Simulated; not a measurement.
# What PBE and HSE06 cost for W17HSe36

The system is a supercell of composition W17HSe36 with a charge of −1 per cell. A run at the HSE06 level (54 atoms, 1×1×1 shifted k mesh) took 35 s, on one NVIDIA H100 GPU and 2 threads of an AMD EPYC 7R13 (Zen 3), building on an earlier run. Every run below took under a minute.

Cell: 54 atoms, edges of 9.750, 9.750 and 12.826 Å, angles of 90°, 90° and 120°, 19.55 Å³ per atom. Single points with forces, run with an electronic-structure code. Settings: a 1×1×1 shifted k mesh; no spin polarisation. Each run used one NVIDIA H100 GPU and 2 threads of an AMD EPYC 7R13 (Zen 3).
- PBE (plane waves to 550 eV with PAW (an earlier set)): 2.6 s; gap 0.40 eV, largest force 0.024 eV/Å
- r²SCAN (plane waves to 500 eV with PAW (an earlier set)): 3.3 s; gap 0.47 eV, largest force 0.414 eV/Å
- HSE06 (plane waves to 420 eV with PAW (an earlier set); started from an earlier run; also populations and analysis of states): 35 s; largest force 0.602 eV/Å

No ratio to PBE is drawn for r²SCAN or HSE06, since the runs differ in settings. At one k point in this cell, the results of HSE06 may be off.

Each time is the wall time of a single run on a shared host, where other jobs can slow it. Other jobs may have used the GPU too. The times of the program are those of a development build of December 2026. Gaps lie between the cell's highest filled and lowest empty level on the k mesh. The 1×1×1 mesh is coarse, and a denser one would cost more. Results belong to these settings; their convergence is not shown here.
